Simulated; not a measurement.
# WH4 at 13 levels of theory: results, times and hardware

WH4 has 5 atoms, and is taken here with a charge of +1 and with spin multiplicity 2. A run at the CCSDT(Q)/def2-SVP level (52 basis functions) took 84 s, on 1 thread of an Intel Xeon Platinum 8259CL (Cascade Lake). Every run below took under five minutes.

Neighbour distances: W–H 1.70 Å. Single points, computed with an electronic-structure code. Settings: unrestricted; core potential.

| Method | Basis | Energy (hartree) | Correlation energy (hartree) | Wall time | Hardware | Notes |
| --- | --- | --- | --- | --- | --- | --- |
| BLYP | def2-SVP (52 functions) | −69.02072 | – | 18 s | 1 thread, Intel Xeon Platinum 8259CL (Cascade Lake) |  |
| PBE | def2-SVP (52 functions) | −69.06182 | – | 12 s | 1 thread, Intel Xeon Platinum 8259CL (Cascade Lake) |  |
| r²SCAN | def2-SVP (52 functions) | −69.06171 | – | 14 s | 1 thread, Intel Xeon Platinum 8259CL (Cascade Lake) |  |
| HF | def2-SVP (52 functions) | −68.28360 | – | 2.0 s | 1 thread, Intel Xeon Platinum 8259CL (Cascade Lake) |  |
| B3LYP | def2-SVP (52 functions) | −69.06639 | – | 18 s | 1 thread, Intel Xeon Platinum 8259CL (Cascade Lake) |  |
| PBE0 | def2-SVP (52 functions) | −69.01054 | – | 15 s | 1 thread, Intel Xeon Platinum 8259CL (Cascade Lake) |  |
| ωB97M-V | def2-SVP (52 functions) | −68.90771 | – | 60 s | 1 thread, Intel Xeon Platinum 8259CL (Cascade Lake) |  |
| B2PLYP | def2-SVP (52 functions) | −68.80885 | – | 16 s | 1 thread, Intel Xeon Platinum 8259CL (Cascade Lake) | 4 frozen orbitals |
| MP2 | def2-SVP (52 functions) | −68.44292 | −0.15932 | 2.7 s | 1 thread, Intel Xeon Platinum 8259CL (Cascade Lake) | 4 frozen orbitals; also forces |
| RPA@PBE | def2-SVP (52 functions) | −68.59958 | −0.34503 | 13 s | 1 thread, Intel Xeon Platinum 8259CL (Cascade Lake) | 4 frozen orbitals |
| CCSD | def2-SVP (52 functions) | −68.60360 | −0.32000 | 26 s | 1 thread, Intel Xeon Platinum 8259CL (Cascade Lake) | no frozen orbitals |
| CCSD(T) | def2-SVP (52 functions) | −68.48465 | −0.20105 | 16 s | 1 thread, Intel Xeon Platinum 8259CL (Cascade Lake) | 4 frozen orbitals |
| CCSD(T) | def2-TZVPP (112 functions) | −68.54573 | −0.23189 | 40 s | 1 × NVIDIA H100 + 2 threads, AMD EPYC 7R13 (Zen 3) | 4 frozen orbitals; also forces |
| CCSDT(Q) | def2-SVP (52 functions) | −68.48601 | −0.20241 | 84 s | 1 thread, Intel Xeon Platinum 8259CL (Cascade Lake) | 4 frozen orbitals |

No ratio to PBE/def2-SVP is drawn for the higher levels, because of different hardware or settings or searches for a lower state. CCSDT(Q)/def2-SVP lies 1.36 millihartree below CCSD(T)/def2-SVP.

The CCSDT(Q)/def2-SVP run was launched with `dft run in.yaml --threads 1 --pin off --events-out ev --progress --plain --max-ram 2393MiB`.

Each time is the wall time of a single run on a shared host, where other jobs can slow it. Other jobs may have used the GPU too. The times of the program are those of a development build of December 2026. Unless noted, its times include a search for a lower state from other starts. The results hold for the settings shown, and need not be converged.
